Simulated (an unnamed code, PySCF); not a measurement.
# What PBE and CCSD(T) cost for C3H3O

C3H3O (SMILES [O-]C1=CC1) has 7 atoms, and is taken here with a charge of −1 and with spin multiplicity 1. A run at the CCSD(T)/def2-TZVPPD level (202 basis functions) needed 79 s in the unnamed code, on 2 threads of an Arm Neoverse V2.

Neighbour distances: C–O 1.24 Å, C–C 1.33 to 1.54 Å, C–H 1.08 to 1.10 Å. Single points, run with the unnamed code. Settings: def2-TZVPPD (202 functions). Hardware for each run: 2 threads of an Arm Neoverse V2.

| Method | Energy (hartree) | Correlation energy (hartree) | HOMO–LUMO gap (eV) | Wall time | Notes |
| --- | --- | --- | --- | --- | --- |
| PBE-D4 | −191.14379 | – | – | 2.4 s |  |
| r²SCAN-D4 | −191.25573 | – | – | 4.4 s |  |
| B3LYP-D4 | −191.37337 | – | – | 3.3 s |  |
| PBE0-D4 | −191.14377 | – | 4.37 | 2.8 s |  |
| ωB97M-V | −191.28861 | – | – | 9.0 s |  |
| CCSD(T) | −190.97029 | −0.78298 | – | 79 s | 4 frozen orbitals |

At the same numerical settings on the same kind of machine, r²SCAN-D4 took about 1.9 times as long as PBE-D4, ωB97M-V about 3.8 times and CCSD(T) about 33 times. The highest filled level lies above zero in at least one run, where the extra charge is then held only by the finite basis.

Another geometry was used too. Neighbour distances: C–O 1.25 Å, C–C 1.32 to 1.53 Å, C–H 1.07 to 1.10 Å. Single points with forces, computed with PySCF 2.14.0. Each one ran with 1 thread of an Intel Xeon at 2.7 GHz.

| Method | Basis | Energy (hartree) | HOMO–LUMO gap (eV) |
| --- | --- | --- | --- |
| PBE | 6-311+G** (106 functions) | −191.11696 | 2.71 |
| HF | def2-SVP (71 functions) | −189.95806 | 12.62 |
| PBE0 | def2-SVP (71 functions) | −190.91224 | 7.05 |

The highest filled level lies above zero in at least one run, where the extra charge is then held only by the finite basis.

The CCSD(T)/def2-TZVPPD run was launched with `dft run in.yaml --threads 2 --pin off --events-out ev --progress --plain --max-ram 4352MiB`.

Times are wall-clock times, each measured once on a shared host, where other jobs can slow it. The times of the unnamed code are those of a development build of December 2026. Unless noted, its times include a search for a lower state from other starts. Results belong to these settings; their convergence is not shown here.
